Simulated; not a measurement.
# How long does CCSD(T) take for CH7FO2SSi2?

CH7FO2SSi2 (SMILES C[SiH](F)S[SiH](O)O) has 14 atoms, and is taken here as neutral and with spin multiplicity 1. A run at the CCSD(T)/def2-TZVPP level (348 basis functions) took 11 s, on one NVIDIA H100 GPU and 2 threads of an AMD EPYC 7R13 (Zen 3). Every run below took under a minute.

Neighbour distances include: Si–S 2.12 to 2.15 Å, Si–F 1.61 Å, Si–O 1.63 Å, Si–C 1.85 Å. Single points, computed with an electronic-structure code. Each one ran with one NVIDIA H100 GPU and 2 threads of an AMD EPYC 7R13 (Zen 3).

| Method | Basis | Energy (hartree) | Correlation energy (hartree) | HOMO–LUMO gap (eV) | Dipole (D) | Wall time | Notes |
| --- | --- | --- | --- | --- | --- | --- | --- |
| PBE-D4 | def2-TZVPP (348 functions) | −1269.43225 | – | 6.08 | 1.23 | 6.5 s | also forces |
| r²SCAN-D4 | def2-TZVPP (348 functions) | −1269.99802 | – | 6.79 | 1.29 | 4.9 s | also forces |
| PBE0-D4 | def2-TZVPP (348 functions) | −1269.53045 | – | 8.19 | – | 4.2 s |  |
| ωB97M-V | def2-TZVPP (348 functions) | −1270.05752 | – | 12.07 | 1.36 | 7.5 s | also forces |
| ωB97X-V | def2-TZVPP (348 functions) | −1269.96055 | – | 12.59 | – | 8.5 s |  |
| B2PLYP | def2-TZVPP (348 functions) | −1269.65551 | – | – | – | 9.0 s | 19 frozen orbitals |
| MP2 | def2-QZVPP (648 functions) | −1268.41045 | −1.43320 | – | – | 6.5 s | 19 frozen orbitals |
| CCSD(T) | def2-TZVPP (348 functions) | −1268.35477 | −1.42129 | – | – | 11 s | 19 frozen orbitals |

No ratio to PBE-D4/def2-TZVPP is drawn for the higher levels, because of different settings or a GPU on a shared host.

The CCSD(T)/def2-TZVPP run was launched with `dft run in.yaml --threads 2 --pin off --events-out ev --progress --plain --max-ram 32768MiB --backend cuda --devices 0, --max-vram 18GiB`.

Each time is the wall time of a single run on a shared host, where other jobs can slow it. Other jobs may have used the GPU too. The times of the program are those of a development build of December 2026. Unless noted, its times include a search for a lower state from other starts. The results hold for the settings shown, and need not be converged.
